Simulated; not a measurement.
Timings for GaNHS: PBE, SC-NEVPT2 and more

GaNHS has 4 atoms, and is taken here with a charge of +1 and with spin multiplicity 3, which need not be its ground state. A run at the SC-NEVPT2(4,4)/6-31G level (53 basis functions) finished in 13 s, on 1 thread of an Intel Xeon Platinum 8581C (Emerald Rapids).

Neighbour distances: Ga–S 2.15 Å, Ga–N 1.96 Å, N–H 1.03 Å. Single points, computed with an electronic-structure code. Each run used 1 thread of an Intel Xeon Platinum 8581C (Emerald Rapids).

Method          Basis                   Energy (hartree)  Correlation energy (hartree)  Wall time  Notes
PBE             cc-pVDZ (64 functions)  −2377.42876       –                             12 s       unrestricted
r²SCAN          cc-pVDZ (64 functions)  −2377.87816       –                             38 s       unrestricted
HF              cc-pVDZ (64 functions)  −2375.44718       –                             11 s       unrestricted
B3LYP           cc-pVDZ (64 functions)  −2378.00914       –                             22 s       unrestricted
PBE0            cc-pVDZ (64 functions)  −2377.48667       –                             21 s       unrestricted
ωB97M-V         cc-pVDZ (64 functions)  −2377.78845       –                             51 s       unrestricted
B2PLYP          cc-pVDZ (64 functions)  −2377.33075       –                             32 s       20 frozen orbitals; unrestricted
MP2             cc-pVDZ (64 functions)  −2375.68389       −0.23671                      14 s       20 frozen orbitals; unrestricted
RPA@PBE         cc-pVDZ (64 functions)  −2375.89324       −0.57267                      14 s       20 frozen orbitals; unrestricted
SC-NEVPT2(4,4)  6-31G (53 functions)    −2375.19634       –                             13 s       frozen core; restricted open-shell; also forces

No ratio to PBE/cc-pVDZ is drawn for the higher levels, because of different settings or searches for a lower state. ⟨S²⟩ of the unrestricted determinant reaches 2.97, against 2.00 for a pure spin state.

The SC-NEVPT2(4,4)/6-31G run was launched with:
    dft run in.yaml --threads 1 --pin off --events-out ev --progress --plain --max-ram 2393MiB

Times are wall-clock times, each measured once on a host shared with other jobs, which makes it rough. The program was a development build of December 2026, and later builds may differ in speed. Unless noted, its times include a search for a lower state from other starts. The results hold for the settings shown, and need not be converged.
